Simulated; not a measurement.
CH6CaOSi at 2 levels of theory: results, times and hardware

CH6CaOSi has 10 atoms, and is taken here as neutral and with spin multiplicity 1. A run at the r²SCAN-D4/def2-SVP level (100 basis functions) finished in 2.4 s, on 2 threads of an Arm Neoverse V1. Every run below took under ten seconds.

Neighbour distances include: Ca–Si 2.69 Å, Ca–C 2.43 Å, Si–C 1.83 Å, Ca–H 1.80 Å. No bond of normal length joins CH4CaSi and H2O, which come within 2.15 Å. Single points, run with an electronic-structure code. Hardware for each run: 2 threads of an Arm Neoverse V1.

Method     Basis                     Energy (hartree)  Wall time  Notes
r²SCAN-D4  def2-SVP (100 functions)  −1083.51808       2.4 s      no search from other starts
HF         STO-3G (38 functions)     −1070.09119       0.18 s

No cost ratio is given, since the runs differ in settings.

The r²SCAN-D4/def2-SVP run was launched with:
    dft run input.yaml --threads 2 --pin off --max-ram 4350MiB --events-out events.jsonl --progress --plain --runs-dir runs

Each time is the wall time of a single run on a host shared with other jobs, which makes it rough. The times of the program are those of a development build of December 2026. Unless noted, its times include a search for a lower state from other starts. The results hold for the settings shown, and need not be converged.
